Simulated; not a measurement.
# What PBE and PBE0 cost for C10H20GeO2

C10H20GeO2 has 33 atoms, and is taken here with a charge of +1 and with spin multiplicity 2. A run at the PBE0-D4/def2-SVP level (300 basis functions) took 32 s, on 4 threads of an Arm Neoverse V2. Every run below took under a minute.

Neighbour distances include: Ge–O 1.78 to 1.79 Å, Ge–C 1.93 to 1.94 Å, C–O 1.42 to 1.43 Å, C–C 1.34 to 1.52 Å. Single points, computed with an electronic-structure code. Settings: def2-SVP (300 functions); unrestricted; no search from other starts. Hardware for each run: 4 threads of an Arm Neoverse V2.

| Method | Energy (hartree) | Wall time | Notes |
| --- | --- | --- | --- |
| PBE-D4 | −2618.59971 | 13 s | started from an earlier run |
| PBE0-D4 | −2618.69908 | 32 s |  |

No ratio is drawn from the two times, since the runs differ in settings.

The PBE0-D4 run was launched with `dft run in.yaml --threads 4 --pin off --events-out ev --progress --plain --max-ram 6963MiB`.

Times are wall-clock times, each measured once on a shared host, where other jobs can slow it. The program was a development build of December 2026, and later builds may differ in speed. Results belong to these settings; their convergence is not shown here.
